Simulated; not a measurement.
# What r²SCAN and CCSD(T) cost for NaNHSeF

NaNHSeF has 5 atoms, and is taken here as neutral and with spin multiplicity 1. A run at the CCSD(T)/def2-TZVPP level (156 basis functions) took 2.4 min, on 1 thread of an Arm Neoverse V1. Every run below took under five minutes.

Neighbour distances include: Na–Se 2.76 Å, Se–F 2.03 Å, N–Se 1.76 Å, Na–F 2.11 Å. Single points, run with an electronic-structure code. Each run used 1 thread of an Arm Neoverse V1.

| Method | Basis | Energy (hartree) | Correlation energy (hartree) | HOMO–LUMO gap (eV) | Dipole (D) | Wall time | Notes |
| --- | --- | --- | --- | --- | --- | --- | --- |
| PBE0 | def2-TZVPD (178 functions) | −2718.58264 | – | 3.98 | 5.36 | 11 s | also forces |
| CCSD(T) | def2-TZVPP (156 functions) | −2717.18645 | −0.96488 | – | – | 2.4 min | 12 frozen orbitals |

No ratio is drawn from the two times, since the runs differ in settings.

Another geometry was used too. Neighbour distances include: Na–Se 2.66 Å, Se–F 2.17 Å, N–Se 1.69 Å, Na–F 1.87 Å. Single point, run with an electronic-structure code. Settings: def2-SVP (80 functions); no search from other starts. r²SCAN-D4 took 2.8 s on 1 thread of an Arm Neoverse V1. Result: energy −2718.46304 hartree.

The CCSD(T)/def2-TZVPP run was launched with `dft run input.yaml --threads 1 --pin off --max-ram 2610MiB --events-out events.jsonl --progress --plain --runs-dir runs`.

Each time is the wall time of a single run on a host shared with other jobs, which makes it rough. The program was a development build of December 2026, and later builds may differ in speed. Unless noted, its times include a search for a lower state from other starts. Results belong to these settings; their convergence is not shown here.
